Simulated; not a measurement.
# The cost of calculations on C2H7ClOSi

C2H7ClOSi has 12 atoms, and is taken here with a charge of +1 and with spin multiplicity 2. A run at the B3LYP-D4/def2-mTZVPP level (151 basis functions) finished in 2.4 s, on 4 threads of an Arm Neoverse V2.

Neighbour distances include: C–Cl 1.81 Å, Si–O 1.64 Å, Si–C 1.89 Å, C–C 1.51 Å. Single points, run with an electronic-structure code. Hardware for each run: 4 threads of an Arm Neoverse V2.
- B3LYP-D4 (def2-mTZVPP, 151 functions; restricted open-shell; no search from other starts; scalar-relativistic): 2.4 s; energy −907.01988 hartree
- r²SCANh-D4 (def2-TZVP, 209 functions; unrestricted): 20 s; energy −904.96153 hartree

No cost ratio is given, since the runs differ in settings.

The B3LYP-D4/def2-mTZVPP run was launched with `dft run in.yaml --threads 4 --pin off --events-out ev --progress --plain --max-ram 10444MiB`.

Each time is the wall time of a single run on a host shared with other jobs, which makes it rough. The program was a development build of December 2026, and later builds may differ in speed. Unless noted, its times include a search for a lower state from other starts. Results belong to these settings; their convergence is not shown here.
